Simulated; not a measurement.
# CH4BInO: results and run times by method

CH4BInO has 8 atoms, and is taken here as neutral and with spin multiplicity 1. A run at the CCSD(T)/def2-TZVPP level (199 basis functions) took 94 s, on 2 threads of an Arm Neoverse V2. Every run below took under five minutes.

Neighbour distances include: In–O 2.10 Å, In–C 2.14 Å, In–B 2.53 Å, B–O 1.34 Å. Single points, computed with an electronic-structure code. Settings: core potential. Each run used 2 threads of an Arm Neoverse V2.

| Method | Basis | Energy (hartree) | Correlation energy (hartree) | HOMO–LUMO gap (eV) | Dipole (D) | Wall time | Notes |
| --- | --- | --- | --- | --- | --- | --- | --- |
| BLYP-D4 | def2-TZVPP (199 functions) | −330.72784 | – | 3.34 | – | 2.5 s |  |
| revPBE-D4 | def2-TZVPP (199 functions) | −330.82790 | – | 3.45 | – | 2.1 s |  |
| B97M-V | def2-TZVPP (199 functions) | −330.79886 | – | 3.75 | – | 9.5 s |  |
| r²SCAN-D4 | def2-TZVPP (199 functions) | −330.79909 | – | 3.93 | 3.61 | 4.9 s | also forces |
| BHLYP-D4 | def2-TZVPP (199 functions) | −330.65435 | – | 7.27 | – | 3.1 s |  |
| HSE06-D4 | def2-TZVPP (199 functions) | −330.63219 | – | 4.72 | – | 3.0 s |  |
| PBE0-D4 | def2-TZVPP (199 functions) | −330.64135 | – | 5.47 | – | 2.7 s |  |
| PBE-QIDH | def2-TZVPP (199 functions) | −330.41183 | – | – | – | 6.0 s | 7 frozen orbitals |
| MP2 | def2-QZVPP (373 functions) | −330.06056 | −1.02158 | – | – | 16 s | 7 frozen orbitals |
| RPA@PBE | def2-TZVPP (199 functions) | −330.20621 | −1.23253 | – | – | 7.5 s | 7 frozen orbitals |
| CCSD(T) | def2-TZVPP (199 functions) | −329.87267 | −0.84206 | – | – | 94 s | 7 frozen orbitals |

At the same numerical settings on the same kind of machine, PBE-QIDH/def2-TZVPP took about 2.4 times as long as BLYP-D4/def2-TZVPP, RPA@PBE/def2-TZVPP about 2.9 times and CCSD(T)/def2-TZVPP about 37 times. No ratio to BLYP-D4/def2-TZVPP is drawn for r²SCAN-D4/def2-TZVPP or MP2/def2-QZVPP, since the runs differ in settings.

The CCSD(T)/def2-TZVPP run was launched with `dft run in.yaml --threads 2 --pin off --events-out ev --progress --plain --max-ram 4352MiB`.

Each time is the wall time of a single run on a shared host, where other jobs can slow it. The program was a development build of December 2026, and later builds may differ in speed. Unless noted, its times include a search for a lower state from other starts. Results belong to these settings; their convergence is not shown here.
